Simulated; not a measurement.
# What r²SCAN and HSE06 cost for MgSi54

The system is a supercell of composition MgSi54 with a charge of +1 per cell. A run at the HSE06 level (55 atoms, 1×1×1 shifted k mesh) took 28 s, on one NVIDIA H100 GPU and 4 threads of an AMD EPYC 7R13 (Zen 3), building on an earlier run. Every run below took under a minute.

Cell: 55 atoms, edges of 11.603 Å, angles of 60°, 20.08 Å³ per atom. Single points with forces, run with an electronic-structure code. Settings: spin-polarised; total moment held. Hardware for each run: one NVIDIA H100 GPU and 4 threads of an AMD EPYC 7R13 (Zen 3).

| Method | Basis | k mesh | Gap (eV) | Largest force (eV/Å) | Net moment (μB) | Wall time | Notes |
| --- | --- | --- | --- | --- | --- | --- | --- |
| r²SCAN | PAW (an earlier set), 500 eV | 2×2×2 shifted | 0.03 | 0.064 | 1.00 | 8.0 s |  |
| HSE06 | PAW (an earlier set), 420 eV | 1×1×1 shifted | – | 0.365 | – | 28 s | started from an earlier run; also populations, field gradients and analysis of states |

No ratio is drawn from the two times, since the runs differ in settings. At one k point in this cell, the results of HSE06 may be off.

Times are wall-clock times, each measured once on a host shared with other jobs, which makes it rough. Other jobs may have used the GPU too. The times of the program are those of a development build of December 2026. With spin, its times can include a search for a lower state. Gaps lie between the cell's highest filled and lowest empty level on the k mesh. Results belong to these settings; their convergence is not shown here.
